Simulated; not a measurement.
# LiMnSe2: results and run times by method

The system is a crystal of composition LiMnSe2. A relaxation of cell and atoms at the r²SCAN level (4 atoms, 8×8×4 k mesh) finished in 4.0 min, on 2 threads of an Arm Neoverse V2. Every run below took under five minutes.

Starting cell: 4 atoms, space group P3m1, edges of 3.993, 3.993 and 6.571 Å, angles of 90°, 90° and 120°, 22.69 Å³ per atom. Relaxations of cell and atoms, run with an electronic-structure code. Settings: an 8×8×4 k mesh; spin-polarised. Hardware for each run: 2 threads of an Arm Neoverse V2.
- PBE (plane waves to 420 eV with PAW): 53 s; relaxed volume 22.68 Å³/atom, no gap, net moment 4.00 μB
- PBEsol (plane waves to 420 eV with PAW): 76 s; relaxed volume 21.12 Å³/atom, no gap, net moment 4.00 μB
- r²SCAN (plane waves to 500 eV with PAW): 4.0 min; relaxed volume 22.42 Å³/atom, no gap, net moment 4.00 μB

No ratio to PBE is drawn for r²SCAN, since the runs differ in settings.

The r²SCAN run was launched with `dft run input.yaml --threads 2 --pin off --max-ram 5632MiB --backend cpu --events-out ev --progress --plain --runs-dir out`.

Each time is the wall time of a single run on a shared host, where other jobs can slow it. The program was a development build of December 2026, and later builds may differ in speed. With spin, its times can include a search for a lower state. Some runs may not have reached the lowest state. Results belong to these settings; their convergence is not shown here.
